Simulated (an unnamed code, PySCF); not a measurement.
# C3H5GeNO: results and run times by method

C3H5GeNO (SMILES C=C[O][GeH2][C]#N) has 11 atoms, and is taken here as neutral and with spin multiplicity 1.

Neighbour distances include: Ge–O 1.78 Å, Ge–C 1.93 Å, C–O 1.36 Å, C–N 1.16 Å. NMR calculations, run with PySCF 2.14.0 (with in-house routines). Settings: pcSseg-1 (151 functions); density fitting. Each one ran with 1 thread of an Arm Neoverse V1.

| Method | Mean C shielding (ppm) | Mean H shielding (ppm) | HOMO–LUMO gap (eV) | Wall time |
| --- | --- | --- | --- | --- |
| LDA | 52.2 | 25.27 | 3.69 | 19 s |
| PBE | 57.2 | 25.85 | 3.79 | 23 s |
| B3LYP | 53.6 | 26.12 | 5.47 | 15 s |
| BHandHLYP | 55.4 | 26.22 | 7.96 | 15 s |
| PBE0 | 58.2 | 25.94 | 5.90 | 16 s |

At the same numerical settings on the same kind of machine, PBE0 took about 0.68 times as long as PBE. A ratio under one can come from fewer iterations or a quieter host.

Another geometry was used too. Neighbour distances include: Ge–O 1.79 Å, Ge–C 1.93 Å, C–O 1.36 Å, C–N 1.16 Å. Single points, run with the unnamed code. Each one ran with 2 threads of an Arm Neoverse V1.

| Method | Basis | Energy (hartree) | Correlation energy (hartree) | Notes |
| --- | --- | --- | --- | --- |
| MP2 | def2-TZVPP (273 functions) | −2322.42329 | −1.14708 | 14 frozen orbitals |
| CCSD(T) | def2-SVP (127 functions) | −2321.74036 | −1.02052 | 14 frozen orbitals |

Another geometry was used too. Neighbour distances include: Ge–O 1.75 Å, Ge–C 1.93 Å, C–O 1.36 Å, C–N 1.14 Å. Single point, computed with the unnamed code. Settings: def2-SVP (127 functions); no search from other starts; r²SCAN-D4. Result: energy −2323.67590 hartree.

The CCSD(T)/def2-SVP run was launched with `dft run input.yaml --threads 2 --pin off --max-ram 4350MiB --events-out events.jsonl --progress --plain --runs-dir runs`.

Each time is the wall time of a single run on a shared host, where other jobs can slow it. Results belong to these settings; their convergence is not shown here.
